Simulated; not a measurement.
# Timings for C3H10FNO3W: LDA, CCSD(T) and more

C3H10FNO3W has 19 atoms, and is taken here as neutral and with spin multiplicity 1. A run at the CCSD(T)/def2-TZVPP level (444 basis functions) finished in 48 s, on one NVIDIA H100 GPU and 4 threads of an AMD EPYC 7R13 (Zen 3). Every run below took under a minute.

Neighbour distances include: W–F 1.91 Å, W–O 1.88 to 1.93 Å, W–N 1.73 Å, W–C 2.96 Å. Single points, computed with an electronic-structure code. Settings: core potential. Hardware for each run: one NVIDIA H100 GPU and 4 threads of an AMD EPYC 7R13 (Zen 3).

| Method | Basis | Energy (hartree) | Correlation energy (hartree) | HOMO–LUMO gap (eV) | Dipole (D) | Wall time | Notes |
| --- | --- | --- | --- | --- | --- | --- | --- |
| LDA | def2-TZVPP (444 functions) | −564.21375 | – | 3.62 | – | 3.0 s |  |
| revPBE-D4 | def2-TZVPP (444 functions) | −568.07278 | – | 3.70 | – | 2.3 s |  |
| B97M-V | def2-TZVPP (444 functions) | −568.00104 | – | 4.13 | – | 4.9 s |  |
| r²SCAN-D4 | def2-TZVPP (444 functions) | −567.90895 | – | 4.03 | 2.17 | 3.9 s | also forces |
| BHLYP-D4 | def2-TZVPP (444 functions) | −567.71251 | – | 8.15 | – | 2.5 s |  |
| HSE06-D4 | def2-TZVPP (444 functions) | −567.53324 | – | 5.09 | – | 4.9 s |  |
| PBE0-D4 | def2-TZVPP (444 functions) | −567.55860 | – | 5.87 | – | 2.5 s |  |
| B2PLYP | def2-TZVPP (444 functions) | −567.64532 | – | – | – | 5.0 s | 8 frozen orbitals |
| MP2 | def2-QZVPP (837 functions) | −567.08134 | −2.41102 | – | – | 8.5 s | 8 frozen orbitals |
| RPA@PBE | def2-TZVPP (444 functions) | −567.86269 | −3.36067 | – | – | 4.4 s | 8 frozen orbitals |
| CCSD(T) | def2-TZVPP (444 functions) | −566.95548 | −2.30945 | – | – | 48 s | 8 frozen orbitals |

No ratio to LDA/def2-TZVPP is drawn for the higher levels, because of different settings or a GPU on a shared host.

The CCSD(T)/def2-TZVPP run was launched with `dft run in.yaml --threads 4 --pin off --events-out ev --progress --plain --max-ram 46080MiB --backend cuda --devices 0, --max-vram 37GiB`.

Times are wall-clock times, each measured once on a shared host, where other jobs can slow it. Other jobs may have used the GPU too. The times of the program are those of a development build of December 2026. Unless noted, its times include a search for a lower state from other starts. The results hold for the settings shown, and need not be converged.
